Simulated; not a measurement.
# What PBE and r²SCAN cost for CaBe3F8

The system is a crystal of composition CaBe3F8. A relaxation of cell and atoms at the r²SCAN level (12 atoms, 6×6×6 k mesh) took 2.0 min, on 2 threads of an AMD EPYC (Zen 3). Every run below took under five minutes.

Starting cell: 12 atoms, space group Pm-3m, edges of 4.752 Å, angles of 90°, 8.94 Å³ per atom. Relaxation of cell and atoms, computed with an electronic-structure code. Settings: plane waves to 500 eV with PAW; a 6×6×6 k mesh; no spin polarisation. r²SCAN took 2.0 min on 2 threads of an AMD EPYC (Zen 3). Result: relaxed volume 9.20 Å³/atom, gap 6.44 eV.

Starting cell: 12 atoms, space group Pm-3m, edges of 4.805 Å, angles of 90°, 9.25 Å³ per atom. Relaxation of cell and atoms, computed with an electronic-structure code. Settings: plane waves to 420 eV with PAW; a 6×6×6 k mesh; no spin polarisation. PBE took 13 s on 2 threads of an Intel Xeon 6975P-C (Granite Rapids). Result: relaxed volume 9.51 Å³/atom, gap 5.32 eV.

The r²SCAN run was launched with `dft run input.yaml --threads 2 --pin off --max-ram 5120MiB --backend cpu --events-out ev --progress --plain --runs-dir out`.

Each time is the wall time of a single run on a host shared with other jobs, which makes it rough. The times of the program are those of a development build of December 2026. Gaps are read on the k mesh, which can miss the band edges. The results hold for the settings shown, and need not be converged.
